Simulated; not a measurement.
# C5H7FOS at 3 levels of theory: results, times and hardware

C5H7FOS (SMILES CC(=O)C1(S)CC1F) has 15 atoms, and is taken here as neutral and with spin multiplicity 1. A run at the CCSD(T)/def2-SVP level (151 basis functions) took 43 s, on 4 threads of an Arm Neoverse V1. Every run below took under a minute.

Neighbour distances include: C–S 1.80 Å, C–F 1.36 Å, C–O 1.23 Å, C–C 1.48 to 1.54 Å. Single points, run with an electronic-structure code. Each one ran with 4 threads of an Arm Neoverse V1.

| Method | Basis | Energy (hartree) | Correlation energy (hartree) | Wall time | Notes |
| --- | --- | --- | --- | --- | --- |
| MP2 | def2-TZVPP (357 functions) | −766.83522 | −1.47796 | 11 s | 12 frozen orbitals |
| CCSD(T) | def2-SVP (151 functions) | −766.07020 | −1.27629 | 43 s | 12 frozen orbitals |

No cost ratio is given, since the runs differ in settings.

Another geometry was used too. Neighbour distances include: C–S 1.81 Å, C–F 1.36 Å, C–O 1.20 Å, C–C 1.49 to 1.52 Å. Single point, computed with an electronic-structure code. Settings: def2-SVP (151 functions); no search from other starts. r²SCAN-D4 took 2.4 s on 4 threads of an Arm Neoverse V1. Result: energy −767.34156 hartree.

The CCSD(T)/def2-SVP run was launched with `dft run input.yaml --threads 4 --pin off --max-ram 7830MiB --events-out events.jsonl --progress --plain --runs-dir runs`.

Each time is the wall time of a single run on a shared host, where other jobs can slow it. The times of the program are those of a development build of December 2026. Unless noted, its times include a search for a lower state from other starts. The results hold for the settings shown, and need not be converged.
